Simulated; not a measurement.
# C5H3BrN2: results and run times by method

C5H3BrN2 (SMILES C#Cc1ncc(Br)[nH]1) has 11 atoms, and is taken here as neutral and with spin multiplicity 1. A run at the CCSD(T)/def2-SVP level (145 basis functions) finished in 92 s, on 2 threads of an Arm Neoverse V1. Every run below took under five minutes.

Neighbour distances include: C–Br 1.85 Å, C–N 1.32 to 1.37 Å, C–C 1.21 to 1.42 Å, N–H 1.01 Å. Single points, run with an electronic-structure code. Each one ran with 2 threads of an Arm Neoverse V1.

| Method | Basis | Energy (hartree) | Correlation energy (hartree) | Wall time | Notes |
| --- | --- | --- | --- | --- | --- |
| MP2 | def2-TZVPP (307 functions) | −2873.86861 | −1.44249 | 22 s | 16 frozen orbitals |
| CCSD(T) | def2-SVP (145 functions) | −2873.03294 | −1.26012 | 92 s | 16 frozen orbitals |

No cost ratio is given, since the runs differ in settings.

Another geometry was used too. Neighbour distances include: C–Br 1.87 Å, C–N 1.31 to 1.37 Å, C–C 1.20 to 1.40 Å, N–H 1.01 Å. Single point, computed with an electronic-structure code. Settings: def2-SVP (145 functions); no search from other starts. r²SCAN-D4 took 3.6 s on 2 threads of an Arm Neoverse V1. Result: energy −2875.20708 hartree, HOMO–LUMO gap 4.21 eV.

The CCSD(T)/def2-SVP run was launched with `dft run input.yaml --threads 2 --pin off --max-ram 5220MiB --events-out events.jsonl --progress --plain --runs-dir runs`.

Each time is the wall time of a single run on a host shared with other jobs, which makes it rough. The times of the program are those of a development build of December 2026. Unless noted, its times include a search for a lower state from other starts. The results hold for the settings shown, and need not be converged.
